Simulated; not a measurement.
# C2BF: results and run times by method

C2BF (SMILES [B]=C=[C-]F) has 4 atoms, and is taken here with a charge of −1 and with spin multiplicity 2. A run at the CCSD(T)/def2-SVPD level (83 basis functions) took 73 s, on 1 thread of an AMD EPYC (Zen 3).

Neighbour distances: C–F 1.36 Å, C–C 1.29 Å, B–C 1.45 Å. Single points, run with an electronic-structure code. Settings: unrestricted. Hardware for each run: 1 thread of an AMD EPYC (Zen 3).

| Method | Basis | Energy (hartree) | Correlation energy (hartree) | Wall time | Notes |
| --- | --- | --- | --- | --- | --- |
| MP2 | def2-TZVPPD (151 functions) | −200.36008 | −0.60162 | 59 s | 4 frozen orbitals |
| CCSD(T) | def2-SVPD (83 functions) | −200.08423 | −0.55813 | 73 s | 4 frozen orbitals |

No cost ratio is given, since the runs differ in settings. ⟨S²⟩ of the unrestricted determinant reaches 1.21, against 0.75 for a pure spin state. The T1 diagnostic reaches 0.064, so coupled cluster is less dependable here than usual.

Another geometry was used too. Neighbour distances: C–F 1.65 Å, C–C 1.31 Å, B–C 1.37 Å. Single point, computed with an electronic-structure code. Settings: def2-SVPD (83 functions); unrestricted; no search from other starts. r²SCAN-D4 took 7.5 s on 1 thread of an AMD EPYC (Zen 3). Result: energy −200.46513 hartree.

The CCSD(T)/def2-SVPD run was launched with `dft run input.yaml --threads 1 --pin off --max-ram 2610MiB --events-out events.jsonl --progress --plain --runs-dir runs`.

Each time is the wall time of a single run on a host shared with other jobs, which makes it rough. The program was a development build of December 2026, and later builds may differ in speed. Unless noted, its times include a search for a lower state from other starts. Results belong to these settings; their convergence is not shown here.
